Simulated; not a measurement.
# Timings for NaSi11N16: PBE, HSE06 and more

The system is a supercell of composition NaSi11N16 with a charge of −1 per cell. A run at the HSE06 level (28 atoms, 1×1×1 shifted k mesh) took 10 s, on 8 threads of an Intel Xeon Platinum 8375C (Ice Lake), building on an earlier run. Every run below took under a minute.

Cell: 28 atoms, edges of 7.663, 7.663 and 5.852 Å, angles of 90°, 90° and 120°, 10.63 Å³ per atom. Single points with forces, computed with an electronic-structure code. Settings: a 1×1×1 shifted k mesh; no spin polarisation. Each one ran with 8 threads of an Intel Xeon Platinum 8375C (Ice Lake).

| Method | Basis | Gap (eV) | Largest force (eV/Å) | Wall time | Notes |
| --- | --- | --- | --- | --- | --- |
| PBE | PAW (an earlier set), 550 eV | 3.32 | 0.007 | 3.1 s |  |
| r²SCAN | PAW (an earlier set), 500 eV | 3.81 | 0.375 | 2.9 s |  |
| HSE06 | PAW (an earlier set), 420 eV | 5.06 | 0.529 | 10 s | started from an earlier run; also populations and analysis of states |

No ratio to PBE is drawn for r²SCAN or HSE06, since the runs differ in settings.

The HSE06 run was launched with `dft run input.yaml --threads 8 --pin off --max-ram 18841MiB --backend cpu --events-out ev --progress --plain --runs-dir out`.

Each time is the wall time of a single run on a shared host, where other jobs can slow it. The times of the program are those of a development build of December 2026. Gaps lie between the cell's highest filled and lowest empty level on the k mesh. The 1×1×1 mesh is coarse, and a denser one would cost more. The results hold for the settings shown, and need not be converged.
